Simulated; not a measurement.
# How long does r²SCAN take for BSi2H5Cl?

BSi2H5Cl (SMILES [SiH2]B[SiH2]Cl) has 9 atoms, and is taken here as neutral and with spin multiplicity 2. A run at the r²SCAN-D4/def2-SVP level (93 basis functions) took 2.6 s, on 2 threads of an Intel Xeon Platinum 8259CL (Cascade Lake). Every run below took under ten seconds.

Neighbour distances: Si–Cl 2.08 Å, B–Si 1.89 to 1.96 Å, Si–H 1.47 to 1.48 Å, B–H 1.18 Å. Single points, computed with an electronic-structure code. Settings: unrestricted. Each one ran with 2 threads of an Intel Xeon Platinum 8259CL (Cascade Lake).

| Method | Basis | Energy (hartree) | Wall time | Notes |
| --- | --- | --- | --- | --- |
| r²SCAN-D4 | def2-SVP (93 functions) | −1066.56446 | 2.6 s | no search from other starts |
| HF | STO-3G (37 functions) | −1053.05626 | 0.32 s |  |

No ratio is drawn from the two times, since the runs differ in settings.

The r²SCAN-D4/def2-SVP run was launched with `dft run input.yaml --threads 2 --pin off --max-ram 4350MiB --events-out events.jsonl --progress --plain --runs-dir runs`.

Each time is the wall time of a single run on a host shared with other jobs, which makes it rough. The program was a development build of December 2026, and later builds may differ in speed. Unless noted, its times include a search for a lower state from other starts. The results hold for the settings shown, and need not be converged.
